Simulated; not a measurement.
# Timings for C7H13GaO2: PBE, CCSD(T) and more

C7H13GaO2 has 23 atoms, and is taken here as neutral and with spin multiplicity 1. A run at the CCSD(T)/def2-TZVP level (405 basis functions) finished in 30 s, on one NVIDIA H100 GPU and 2 threads of an AMD EPYC 7R13 (Zen 3), building on an earlier run. Every run below took under a minute.

Neighbour distances include: Ga–O 1.96 Å, Ga–C 1.96 Å, C–O 1.28 Å, C–C 1.41 to 1.50 Å. Single points, computed with an electronic-structure code. Settings: no search from other starts. Hardware for each run: one NVIDIA H100 GPU and 2 threads of an AMD EPYC 7R13 (Zen 3).

| Method | Basis | Energy (hartree) | Correlation energy (hartree) | HOMO–LUMO gap (eV) | Dipole (D) | Wall time | Notes |
| --- | --- | --- | --- | --- | --- | --- | --- |
| PBE-D4 | def2-TZVP (405 functions) | −2349.31459 | – | 3.13 | – | 3.1 s | density fitting; started from an earlier run |
| r²SCAN-D4 | def2-TZVP (405 functions) | −2349.88011 | – | 3.49 | 2.92 | 4.5 s | density fitting; started from an earlier run; also forces |
| HF | 6-31G (134 functions) | −2345.22197 | – | 11.44 | – | 1.8 s |  |
| B3LYP-D4 | 6-31G (134 functions) | −2349.60980 | – | 4.70 | – | 2.4 s |  |
| HSE06-D4 | def2-TZVP (405 functions) | −2349.36173 | – | 4.34 | – | 3.6 s | density fitting; started from an earlier run |
| PBE0-D4 | def2-TZVP (405 functions) | −2349.38675 | – | 5.12 | 2.99 | 3.2 s | density fitting; started from an earlier run; also forces |
| RPA@PBE | def2-TZVP (405 functions) | −2348.66333 | −2.93081 | – | – | 6.0 s | 18 frozen orbitals; started from an earlier run |
| CCSD(T) | def2-TZVP (405 functions) | −2347.83927 | −1.97633 | – | – | 30 s | 18 frozen orbitals; started from an earlier run |

No ratio to PBE-D4/def2-TZVP is drawn for the higher levels, because of different settings or a start from an earlier run.

The CCSD(T)/def2-TZVP run was launched with `dft run in.yaml --threads 2 --pin off --events-out ev --progress --plain --max-ram 22528MiB --backend cuda --devices 0, --max-vram 18GiB`.

Each time is the wall time of a single run on a host shared with other jobs, which makes it rough. Other jobs may have used the GPU too. The program was a development build of December 2026, and later builds may differ in speed. The results hold for the settings shown, and need not be converged.
